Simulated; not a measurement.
# GeN at 2 levels of theory: results, times and hardware

The system is a crystal of composition GeN. A run at the r²SCAN level (4 atoms, 12×12×12 k mesh) finished in 40 s, on 1 thread of an AMD EPYC 7R43 (Zen 3). Every run below took under five minutes.

Starting cell: 4 atoms, space group R-3m, edges of 7.148 Å, angles of 25°, 14.36 Å³ per atom. Relaxation of cell and atoms, run with an electronic-structure code. Settings: plane waves to 420 eV with PAW; a 12×12×12 k mesh; no spin polarisation. PBE took 3.7 min on 1 thread of an AMD EPYC 7R43 (Zen 3). Result: relaxed volume 15.09 Å³/atom, gap 0.69 eV.

Another cell: 4 atoms, space group R-3m, edges of 7.502 Å, angles of 23.8°, 15.09 Å³ per atom. Single point with forces and stress, computed with an electronic-structure code. Settings: plane waves to 500 eV with PAW; a 12×12×12 k mesh; no spin polarisation. r²SCAN took 40 s on 1 thread of an AMD EPYC 7R43 (Zen 3). Result: gap 1.03 eV, pressure −5.0 GPa, largest force 0.392 eV/Å.

The r²SCAN run was launched with `dft run input.yaml --threads 1 --pin off --max-ram 2560MiB --backend cpu --events-out ev --progress --plain --runs-dir out`.

Each time is the wall time of a single run on a host shared with other jobs, which makes it rough. The times of the program are those of a development build of December 2026. Gaps are read on the k mesh, which can miss the band edges. The results hold for the settings shown, and need not be converged.
